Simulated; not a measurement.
# How long does CCSD(T) take for AuPF4?

AuPF4 has 6 atoms, and is taken here as neutral and with spin multiplicity 1. A run at the CCSD(T)/def2-SVP level (106 basis functions) needed 31 s, on 2 threads of an Arm Neoverse V2. Every run below took under a minute.

Neighbour distances: Au–F 1.92 to 2.20 Å, P–F 1.58 to 1.66 Å. Single points, run with an electronic-structure code. Settings: core potential. Each run used 2 threads of an Arm Neoverse V2.

| Method | Basis | Energy (hartree) | Correlation energy (hartree) | Wall time | Notes |
| --- | --- | --- | --- | --- | --- |
| MP2 | def2-TZVPP (222 functions) | −875.31606 | −1.76179 | 6.6 s | 9 frozen orbitals |
| CCSD(T) | def2-SVP (106 functions) | −874.12205 | −1.23065 | 31 s | 9 frozen orbitals |

No ratio is drawn from the two times, since the runs differ in settings.

The CCSD(T)/def2-SVP run was launched with `dft run input.yaml --threads 2 --pin off --max-ram 5220MiB --events-out events.jsonl --progress --plain --runs-dir runs`.

Each time is the wall time of a single run on a shared host, where other jobs can slow it. The times of the program are those of a development build of December 2026. Unless noted, its times include a search for a lower state from other starts. The results hold for the settings shown, and need not be converged.
